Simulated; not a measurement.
Mg2Se at 10 levels of theory: results, times and hardware

Mg2Se has 3 atoms, and is taken here with a charge of +1 and with spin multiplicity 2. A run at the CCSD(T)/def2-TZVPP level (112 basis functions) needed 19 s, on 4 threads of an Arm Neoverse V1, building on an earlier run. Every run below took under a minute.

Neighbour distances: Mg–Se 2.38 Å. Single points, computed with an electronic-structure code. Settings: unrestricted; no search from other starts. Each one ran with 4 threads of an Arm Neoverse V1.

Method     Basis                       Energy (hartree)  Correlation energy (hartree)  Wall time  Notes
BLYP-D4    def2-TZVP (112 functions)   −2801.58166       –                             1.9 s      started from an earlier run
PBE-D4     def2-TZVP (112 functions)   −2800.91579       –                             1.6 s      started from an earlier run
r²SCAN-D4  def2-TZVP (112 functions)   −2801.45544       –                             3.8 s      started from an earlier run
HF         def2-TZVP (112 functions)   −2798.89626       –                             2.1 s      started from an earlier run
B3LYP-D4   6-31G (53 functions)        −2801.19098       –                             1.1 s
HSE06-D4   def2-TZVP (112 functions)   −2801.01791       –                             2.3 s      started from an earlier run
ωB97M-V    def2-TZVP (112 functions)   −2801.34842       –                             14 s       started from an earlier run
MP2        def2-TZVP (112 functions)   −2799.51730       −0.62104                      2.4 s      11 frozen orbitals; started from an earlier run
RPA@PBE    def2-TZVP (112 functions)   −2799.82228       −0.95992                      2.4 s      11 frozen orbitals; started from an earlier run
CCSD(T)    def2-TZVPP (112 functions)  −2799.55217       −0.65592                      19 s       11 frozen orbitals; started from an earlier run

No ratio to PBE-D4/def2-TZVP is drawn for the higher levels, because of different settings or a start from an earlier run. The T1 diagnostic reaches 0.047, so coupled cluster is less dependable here than usual.

The CCSD(T)/def2-TZVPP run was launched with:
    dft run in.yaml --threads 4 --pin off --events-out ev --progress --plain --max-ram 3916MiB

Each time is the wall time of a single run on a shared host, where other jobs can slow it. The program was a development build of December 2026, and later builds may differ in speed. Results belong to these settings; their convergence is not shown here.
